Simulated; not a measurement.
# How long does r²SCAN take for LiCuSi2H4?

LiCuSi2H4 has 8 atoms, and is taken here as neutral and with spin multiplicity 1. A run at the r²SCAN-D4/def2-SVP level (96 basis functions) needed 3.0 s, on 2 threads of an Arm Neoverse V2.

Neighbour distances include: Cu–Si 2.26 to 2.94 Å, Li–Cu 2.44 Å, Li–Si 2.56 to 2.57 Å, Cu–H 1.59 Å. Single points, computed with an electronic-structure code. Each one ran with 2 threads of an Arm Neoverse V2.

| Method | Basis | Energy (hartree) | Wall time | Notes |
| --- | --- | --- | --- | --- |
| r²SCAN-D4 | def2-SVP (96 functions) | −2228.71199 | 3.0 s | no search from other starts |
| HF | STO-3G (45 functions) | −2201.03769 | 1.6 s |  |

No cost ratio is given, since the runs differ in settings.

The r²SCAN-D4/def2-SVP run was launched with `dft run input.yaml --threads 2 --pin off --max-ram 4350MiB --events-out events.jsonl --progress --plain --runs-dir runs`.

Each time is the wall time of a single run on a host shared with other jobs, which makes it rough. The times of the program are those of a development build of December 2026. Unless noted, its times include a search for a lower state from other starts. Results belong to these settings; their convergence is not shown here.
